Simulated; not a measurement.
# C20H18S6 at 2 levels of theory: results, times and hardware

C20H18S6 (SMILES Cc1cc(-c2sc(-c3sc(-c4sc(S)cc4C)cc3C)cc2C)sc1S) has 44 atoms, and is taken here as neutral and with spin multiplicity 3, which need not be its ground state. A run at the PBE0-D4/def2-TZVP level (950 basis functions) finished in 20 s, on one NVIDIA H100 GPU and 2 threads of an AMD EPYC 7R13 (Zen 3). Every run below took under a minute.

Neighbour distances: C–S 1.74 to 1.76 Å, C–C 1.38 to 1.50 Å, S–H 1.36 Å, C–H 1.09 to 1.10 Å. Single points, computed with an electronic-structure code. Settings: def2-TZVP (950 functions); unrestricted; no search from other starts; density fitting. Each run used one NVIDIA H100 GPU and 2 threads of an AMD EPYC 7R13 (Zen 3).

| Method | Energy (hartree) | Wall time | Notes |
| --- | --- | --- | --- |
| PBE-D4 | −3160.48717 | 9.5 s | started from an earlier run |
| PBE0-D4 | −3160.72171 | 20 s |  |

No ratio is drawn from the two times, since the runs differ in settings.

The PBE0-D4 run was launched with `dft run in.yaml --threads 2 --pin off --events-out ev --progress --plain --max-ram 32768MiB --backend cuda --devices 0, --max-vram 18GiB`.

Each time is the wall time of a single run on a host shared with other jobs, which makes it rough. Other jobs may have used the GPU too. The program was a development build of December 2026, and later builds may differ in speed. Results belong to these settings; their convergence is not shown here.
